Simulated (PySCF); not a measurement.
# CH9N3O2Si3 at 2 levels of theory: results, times and hardware

CH9N3O2Si3 (SMILES O=C(O)[SiH]1N[SiH2]N[SiH2]N1) has 18 atoms, and is taken here as neutral and with spin multiplicity 1. An NMR calculation at the PBE0/pcSseg-1 level (219 basis functions) took 96 s in PySCF, on 1 thread of an Intel Xeon at 2.7 GHz. Every run below took under five minutes.

Neighbour distances include: Si–N 1.73 to 1.74 Å, Si–C 1.93 Å, C–O 1.21 to 1.34 Å, Si–H 1.49 to 1.50 Å. NMR calculations, run with PySCF 2.14.0 (with in-house routines). Settings: pcSseg-1 (219 functions); density fitting. Hardware for each run: 1 thread of an Intel Xeon at 2.7 GHz.
- PBE0 (also field gradients): 96 s; mean C shielding −1.1 ppm, mean H shielding 27.29 ppm, HOMO–LUMO gap 6.86 eV
- ωB97X-D: 2.0 min; mean C shielding −2.3 ppm, mean H shielding 27.49 ppm, HOMO–LUMO gap 10.60 eV

No cost ratio is given, since the runs differ in settings.

Times are wall-clock times, each measured once on a shared host, where other jobs can slow it. The results hold for the settings shown, and need not be converged.
